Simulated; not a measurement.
The cost of calculations on CH3ClGeSe

CH3ClGeSe (SMILES Cl[CH]1[GeH2][Se]1) has 7 atoms, and is taken here as neutral and with spin multiplicity 1. A run at the CCSD(T)/def2-TZVPP level (211 basis functions) took 2.3 min, on 4 threads of an Arm Neoverse V1.

Neighbour distances include: Ge–Se 2.32 Å, C–Se 1.99 Å, Ge–C 1.94 Å, C–Cl 1.75 Å. Single points, computed with an electronic-structure code. Each one ran with 4 threads of an Arm Neoverse V1.

Method      Basis                        Energy (hartree)  Correlation energy (hartree)  HOMO–LUMO gap (eV)  Dipole (D)  Wall time  Notes
BLYP-D4     def2-TZVPP (211 functions)   −4978.76430       –                             3.74                –           2.0 s
revPBE-D4   def2-TZVPP (211 functions)   −4978.25037       –                             3.86                –           2.1 s
B97M-V      def2-TZVPP (211 functions)   −4977.73769       –                             4.38                –           11 s
r²SCAN-D4   def2-TZVPP (211 functions)   −4978.61078       –                             4.24                2.27        5.5 s      also forces
HF          def2-mTZVPP (133 functions)  −5014.72098       –                             –                   –           1.4 s      scalar-relativistic
HSE06-D4    def2-TZVPP (211 functions)   −4977.93898       –                             5.00                –           3.9 s
PBE0-D4     def2-TZVPP (211 functions)   −4977.94553       –                             5.77                –           3.7 s
r²SCAN0-D4  def2-TZVPP (211 functions)   −4978.57544       –                             6.02                –           6.5 s
B2PLYP      def2-TZVPP (211 functions)   −4977.76690       –                             –                   –           6.0 s      24 frozen orbitals
MP2         def2-QZVPP (395 functions)   −4975.91185       −1.48167                      –                   –           22 s       24 frozen orbitals
RPA@PBE     def2-TZVPP (211 functions)   −4975.63763       −1.38065                      –                   –           4.6 s      24 frozen orbitals
CCSD(T)     def2-TZVPP (211 functions)   −4975.27532       −0.94879                      –                   –           2.3 min    24 frozen orbitals

With matching settings and hardware, B2PLYP/def2-TZVPP took about 3.0 times as long as BLYP-D4/def2-TZVPP, RPA@PBE/def2-TZVPP about 2.3 times and CCSD(T)/def2-TZVPP about 69 times. No ratio to BLYP-D4/def2-TZVPP is drawn for r²SCAN-D4/def2-TZVPP or MP2/def2-QZVPP, since the runs differ in settings.

The CCSD(T)/def2-TZVPP run was launched with:
    dft run in.yaml --threads 4 --pin off --events-out ev --progress --plain --max-ram 10444MiB

Each time is the wall time of a single run on a shared host, where other jobs can slow it. The times of the program are those of a development build of December 2026. Unless noted, its times include a search for a lower state from other starts. The results hold for the settings shown, and need not be converged.
